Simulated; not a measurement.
# What PBE and r²SCAN cost for TiRu3Si4

The system is a crystal of composition TiRu3Si4. A relaxation of cell and atoms at the r²SCAN level (16 atoms, 6×6×6 k mesh) needed 11 min, on 2 threads of a virtual AMD Turin (Zen 5).

Starting cell: 16 atoms, space group C2/m, edges of 5.747, 5.747 and 6.275 Å, angles of 90°, 90° and 91.9°, 12.95 Å³ per atom. Relaxation of cell and atoms, run with an electronic-structure code. Further output: fields on a grid. Settings: plane waves to 500 eV with PAW; a 6×6×6 k mesh; no spin polarisation. r²SCAN took 11 min on 2 threads of a virtual AMD Turin (Zen 5). Result: relaxed volume 12.91 Å³/atom, no gap.

Starting cell: 16 atoms, space group C2/m, edges of 5.792, 5.792 and 6.315 Å, angles of 90°, 90° and 92.1°, 13.23 Å³ per atom. Relaxation of cell and atoms, run with an electronic-structure code. Settings: plane waves to 420 eV with PAW; a 6×6×6 k mesh; no spin polarisation. PBE took 8.6 min on 2 threads of an Intel Xeon at 2.7 GHz. Result: relaxed volume 13.20 Å³/atom, no gap.

The r²SCAN run was launched with `dft run input.yaml --threads 2 --pin off --max-ram 5120MiB --backend cpu --events-out ev --progress --plain --runs-dir out`.

Times are wall-clock times, each measured once on a host shared with other jobs, which makes it rough. The times of the program are those of a development build of December 2026. The results hold for the settings shown, and need not be converged.
